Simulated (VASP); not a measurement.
# What PBE and HSE06 cost for HfGa

The system is a crystal of composition HfGa. A run at the HSE06 level (8 atoms, 3×3×3 k mesh) took 51 min in VASP, with 4 MPI ranks on an AMD EPYC 7R13 (Zen 3).

Cell: 8 atoms, space group I4/mmm, edges of 5.921 Å, angles of 115.1°, 115.1° and 98.7°, 19.45 Å³ per atom. Single points with forces and stress, computed with VASP 6.6.1. Settings: no spin polarisation.

| Method | Basis | k mesh | Gap (eV) | Pressure (GPa) | Largest force (eV/Å) | Wall time | Hardware |
| --- | --- | --- | --- | --- | --- | --- | --- |
| PBE | PAW (Ga_d, Hf_pv), 500 eV | 6×6×6 | none | −5.2 | 1.070 | 4.1 min | 1 MPI rank, AMD EPYC (Zen 5) |
| HSE06 | PAW (Ga_d, Hf_pv), 400 eV | 3×3×3 | none | −7.4 | 1.053 | 51 min | 4 MPI ranks, AMD EPYC 7R13 (Zen 3) |

No ratio is drawn from the two times, since the runs differ in hardware and settings. The forces show that the atoms are well away from equilibrium. The time of HSE06 includes a first step with PBE, which took 26 s. A busy host probably lengthened the run of HSE06.

Each step of the HSE06 run was launched with `mpirun -np 4 vasp_std > vasp.out`.

Each time is the wall time of a single run on a shared host, where other jobs can slow it. The 3×3×3 mesh is coarse, and a denser one would cost more. The results hold for the settings shown, and need not be converged.
